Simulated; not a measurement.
# What PBE and HSE06 cost for ZnSnP2

The system is a crystal of composition ZnSnP2. A run at the HSE06 level (4 atoms, 6×6×4 k mesh) finished in 9.2 min, on 4 threads of an Arm Neoverse N1.

Cell: 4 atoms, space group P3m1, edges of 3.989, 3.989 and 6.586 Å, angles of 90°, 90° and 120°, 22.69 Å³ per atom. Single points with bands on a path, computed with an electronic-structure code. Settings: no spin polarisation.

| Method | Basis | k mesh | Gap (eV) | Pressure (GPa) | Largest force (eV/Å) | Wall time | Hardware | Notes |
| --- | --- | --- | --- | --- | --- | --- | --- | --- |
| PBE | PAW, 420 eV | 12×12×4 | none | 1.9 | 0.160 | 9.8 s | 2 threads, Arm Neoverse V1 | also forces and stress |
| r²SCAN | PAW, 500 eV | 12×12×4 | 0.01 | 0.0 | 0.019 | 25 s | 2 threads, Arm Neoverse V1 | also forces and stress |
| HSE06 | PAW, 420 eV | 6×6×4 | 0.40 | – | – | 9.2 min | 4 threads, Arm Neoverse N1 | also Wannier functions |

No ratio to PBE is drawn for r²SCAN or HSE06, since the runs differ in hardware or settings.

Starting cell: 8 atoms, space group P3m1, edges of 3.971, 3.971 and 13.279 Å, angles of 90°, 90° and 120°, 22.66 Å³ per atom. Relaxation of cell and atoms, computed with an electronic-structure code. Settings: plane waves to 500 eV with PAW; a 6×6×2 k mesh; no spin polarisation. r²SCAN+rVV10 took 65 s on 4 threads of an AMD EPYC 7B13 (Zen 3). Result: relaxed volume 22.83 Å³/atom, no gap.

The HSE06 run was launched with `dft run input.yaml --threads 4 --pin off --max-ram 3686MiB --backend cpu --events-out ev --progress --plain --runs-dir out`.

Times are wall-clock times, each measured once on a shared host, where other jobs can slow it. The program was a development build of December 2026, and later builds may differ in speed. Gaps are read on the k mesh, which can miss the band edges. The results hold for the settings shown, and need not be converged.
